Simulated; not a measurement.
# C2H8ClGaS: results and run times by method

C2H8ClGaS (SMILES [CH3][Ga-]([CH3])([SH2+])[Cl]) has 13 atoms, and is taken here as neutral and with spin multiplicity 1. A run at the CCSD(T)/def2-SVP level (136 basis functions) finished in 19 s, on 4 threads of an Arm Neoverse V2. Every run below took under a minute.

Neighbour distances include: Ga–Cl 2.20 Å, Ga–S 2.69 Å, Ga–C 1.97 Å, S–H 1.34 Å. Single points, computed with an electronic-structure code. Each one ran with 4 threads of an Arm Neoverse V2.

| Method | Basis | Energy (hartree) | Correlation energy (hartree) | HOMO–LUMO gap (eV) | Dipole (D) | Wall time | Notes |
| --- | --- | --- | --- | --- | --- | --- | --- |
| LDA | def2-TZVPP (306 functions) | −2857.73005 | – | 4.63 | – | 2.2 s |  |
| BLYP-D4 | def2-TZVPP (306 functions) | −2864.43575 | – | 4.52 | – | 3.6 s |  |
| B97M-V | def2-TZVPP (306 functions) | −2863.82148 | – | 5.14 | – | 16 s |  |
| r²SCAN-D4 | def2-TZVPP (306 functions) | −2864.29363 | – | 5.15 | 4.90 | 9.0 s | also forces |
| HSE06-D4 | def2-TZVPP (306 functions) | −2863.75101 | – | 6.08 | – | 7.5 s |  |
| PBE0-D4 | def2-TZVPP (306 functions) | −2863.77283 | – | 6.87 | – | 7.0 s |  |
| r²SCANh-D4 | def2-TZVPP (306 functions) | −2864.27765 | – | 5.98 | – | 11 s |  |
| PBE-QIDH | def2-TZVPP (306 functions) | −2863.25208 | – | – | – | 11 s | 21 frozen orbitals |
| MP2 | def2-TZVPP (306 functions) | −2861.78436 | −0.97819 | – | – | 7.0 s | 21 frozen orbitals |
| RPA@PBE | def2-TZVPP (306 functions) | −2862.35982 | −1.62706 | – | – | 9.5 s | 21 frozen orbitals |
| CCSD(T) | def2-SVP (136 functions) | −2861.04239 | −0.86820 | – | – | 19 s | 21 frozen orbitals |

On like hardware and at like settings, PBE-QIDH/def2-TZVPP took about 5.0 times as long as LDA/def2-TZVPP, MP2/def2-TZVPP about 3.2 times and RPA@PBE/def2-TZVPP about 4.3 times. No ratio to LDA/def2-TZVPP is drawn for r²SCAN-D4/def2-TZVPP or CCSD(T)/def2-SVP, since the runs differ in settings.

The CCSD(T)/def2-SVP run was launched with `dft run in.yaml --threads 4 --pin off --events-out ev --progress --plain --max-ram 11315MiB`.

Each time is the wall time of a single run on a host shared with other jobs, which makes it rough. The times of the program are those of a development build of December 2026. Unless noted, its times include a search for a lower state from other starts. The results hold for the settings shown, and need not be converged.
